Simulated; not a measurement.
# How long does r²SCAN take for Li2MgSn?

The system is a crystal of composition Li2MgSn. A relaxation of cell and atoms at the r²SCAN level (4 atoms, 12×12×12 k mesh) finished in 94 s, on 1 thread of an Arm Neoverse V1.

Starting cell: 4 atoms, space group F-43m, edges of 4.772 Å, angles of 60°, 19.21 Å³ per atom. Relaxations of cell and atoms, run with an electronic-structure code. Settings: a 12×12×12 k mesh; no spin polarisation.
- PBE (plane waves to 420 eV with PAW): 46 s on 1 thread of an Intel Xeon Platinum 8488C (Sapphire Rapids); relaxed volume 19.69 Å³/atom, no gap
- r²SCAN (plane waves to 500 eV with PAW): 94 s on 1 thread of an Arm Neoverse V1; relaxed volume 19.40 Å³/atom, no gap

No ratio is drawn from the two times, since the runs differ in hardware and settings.

The r²SCAN run was launched with `dft run input.yaml --threads 1 --pin off --max-ram 2560MiB --backend cpu --events-out ev --progress --plain --runs-dir out`.

Each time is the wall time of a single run on a host shared with other jobs, which makes it rough. The times of the program are those of a development build of December 2026. The results hold for the settings shown, and need not be converged.
